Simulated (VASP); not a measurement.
# Timings for Zn3Br: PBE and r²SCAN

The system is a crystal of composition Zn3Br. A run at the r²SCAN level (4 atoms, 10×10×10 k mesh) took 5.8 min in VASP, with 1 MPI rank on an AMD EPYC (Zen 5). Every run below took under ten minutes.

Cell: 4 atoms, space group Pm-3m, edges of 4.400 Å, angles of 90°, 21.30 Å³ per atom. Single points, computed with VASP 6.6.1. Settings: a 10×10×10 k mesh; no spin polarisation. Each run used 1 MPI rank on an AMD EPYC (Zen 5).

| Method | Basis | Gap (eV) | Pressure (GPa) | Wall time |
| --- | --- | --- | --- | --- |
| PBE | PAW (Br, Zn), 500 eV | none | 0.1 | 55 s |
| r²SCAN | PAW (Br, Zn), 550 eV | none | −1.3 | 5.8 min |

No cost ratio is given, since the runs differ in settings. The time of r²SCAN includes a first step with PBE, which took 75 s.

Each step of the r²SCAN run was launched with `mpirun -np 1 vasp_std > vasp.out`.

Times are wall-clock times, each measured once on a host shared with other jobs, which makes it rough. Results belong to these settings; their convergence is not shown here.
